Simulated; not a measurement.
# The cost of calculations on TiRuSi

The system is a crystal of composition TiRuSi. A relaxation of cell and atoms at the r²SCAN level (18 atoms, 4×4×4 k mesh) needed 1.7 min, on 6 threads of an Intel Xeon Platinum 8488C (Sapphire Rapids). Every run below took under ten minutes.

Starting cell: 18 atoms, space group Ima2, edges of 7.360 Å, angles of 122.9°, 81° and 127.8°, 14.16 Å³ per atom. Relaxation of cell and atoms, computed with an electronic-structure code. Settings: plane waves to 500 eV with PAW (an earlier set); a 4×4×4 k mesh; no spin polarisation. r²SCAN took 1.7 min on 6 threads of an Intel Xeon Platinum 8488C (Sapphire Rapids). Result: relaxed volume 14.12 Å³/atom, no gap.

Starting cell: 18 atoms, space group Ima2, edges of 7.347 Å, angles of 122.6°, 81.3° and 127.8°, 14.13 Å³ per atom. Relaxation of cell and atoms, computed with an electronic-structure code. Settings: plane waves to 420 eV with PAW; an 8×8×8 k mesh; no spin polarisation. PBE took 6.3 min on 4 threads of an Arm Neoverse V2. Result: relaxed volume 14.31 Å³/atom, no gap.

The r²SCAN run was launched with `dft run input.yaml --threads 6 --pin off --max-ram 14336MiB --backend cpu --events-out ev --progress --plain --runs-dir out`.

Each time is the wall time of a single run on a host shared with other jobs, which makes it rough. The times of the program are those of a development build of December 2026. The results hold for the settings shown, and need not be converged.
